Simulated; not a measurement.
# The cost of calculations on CH7BO2Si

CH7BO2Si (SMILES CB(O)[SiH2]O) has 12 atoms, and is taken here as neutral and with spin multiplicity 1. A run at the CCSD(T)/def2-TZVPP level (264 basis functions) took 3.4 min, on 4 threads of an Arm Neoverse V1. Every run below took under five minutes.

Neighbour distances include: Si–O 1.67 Å, B–Si 2.04 Å, B–O 1.36 Å, B–C 1.56 Å. Single points, computed with an electronic-structure code. Hardware for each run: 4 threads of an Arm Neoverse V1.

| Method | Basis | Energy (hartree) | Correlation energy (hartree) | HOMO–LUMO gap (eV) | Dipole (D) | Wall time | Notes |
| --- | --- | --- | --- | --- | --- | --- | --- |
| LDA | def2-TZVPP (264 functions) | −504.38395 | – | 4.67 | – | 1.4 s |  |
| BLYP-D4 | def2-TZVPP (264 functions) | −507.25514 | – | 4.86 | – | 2.3 s |  |
| B97M-V | def2-TZVPP (264 functions) | −507.20021 | – | 5.33 | – | 10 s |  |
| r²SCAN-D4 | def2-TZVPP (264 functions) | −507.16532 | – | 5.30 | 1.56 | 5.5 s | also forces |
| HSE06-D4 | def2-TZVPP (264 functions) | −506.92446 | – | 6.23 | – | 3.5 s |  |
| PBE0-D4 | def2-TZVPP (264 functions) | −506.94291 | – | 7.02 | – | 3.0 s |  |
| ωB97X-V | def2-TZVPP (264 functions) | −507.19344 | – | 11.59 | – | 8.5 s |  |
| PBE-QIDH | def2-TZVPP (264 functions) | −506.82347 | – | – | – | 6.0 s | 9 frozen orbitals |
| MP2 | def2-QZVPP (508 functions) | −506.45803 | −0.94813 | – | – | 26 s | 9 frozen orbitals |
| RPA@PBE | def2-TZVPP (264 functions) | −506.88192 | −1.45119 | – | – | 6.0 s | 9 frozen orbitals |
| CCSD(T) | def2-TZVPP (264 functions) | −506.44765 | −0.95723 | – | – | 3.4 min | 9 frozen orbitals |

With matching settings and hardware, PBE-QIDH/def2-TZVPP took about 4.3 times as long as LDA/def2-TZVPP, RPA@PBE/def2-TZVPP about 4.3 times and CCSD(T)/def2-TZVPP about 140 times. No ratio to LDA/def2-TZVPP is drawn for r²SCAN-D4/def2-TZVPP or MP2/def2-QZVPP, since the runs differ in settings.

The CCSD(T)/def2-TZVPP run was launched with `dft run in.yaml --threads 4 --pin off --events-out ev --progress --plain --max-ram 10444MiB`.

Each time is the wall time of a single run on a shared host, where other jobs can slow it. The program was a development build of December 2026, and later builds may differ in speed. Unless noted, its times include a search for a lower state from other starts. The results hold for the settings shown, and need not be converged.
